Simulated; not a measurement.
# How long does r²SCAN take for CH2AlBGa?

CH2AlBGa has 6 atoms, and is taken here as neutral and with spin multiplicity 2. A run at the r²SCAN-D4/def2-SVP level (88 basis functions) finished in 2.6 s, on 2 threads of an Intel Xeon at 2.7 GHz. Every run below took under a minute.

Neighbour distances include: Ga–C 2.07 Å, Al–C 2.09 Å, Al–B 2.06 Å, B–C 1.39 Å. Single points, run with an electronic-structure code. Settings: unrestricted. Each one ran with 2 threads of an Intel Xeon at 2.7 GHz.

| Method | Basis | Energy (hartree) | Wall time | Notes |
| --- | --- | --- | --- | --- |
| r²SCAN-D4 | def2-SVP (88 functions) | −2230.84930 | 2.6 s | no search from other starts |
| HF | STO-3G (39 functions) | −2202.74611 | 13 s |  |

No cost ratio is given, since the runs differ in settings. ⟨S²⟩ of the unrestricted determinant reaches 1.83, against 0.75 for a pure spin state.

The r²SCAN-D4/def2-SVP run was launched with `dft run input.yaml --threads 2 --pin off --max-ram 4350MiB --events-out events.jsonl --progress --plain --runs-dir runs`.

Each time is the wall time of a single run on a host shared with other jobs, which makes it rough. The program was a development build of December 2026, and later builds may differ in speed. Unless noted, its times include a search for a lower state from other starts. The results hold for the settings shown, and need not be converged.
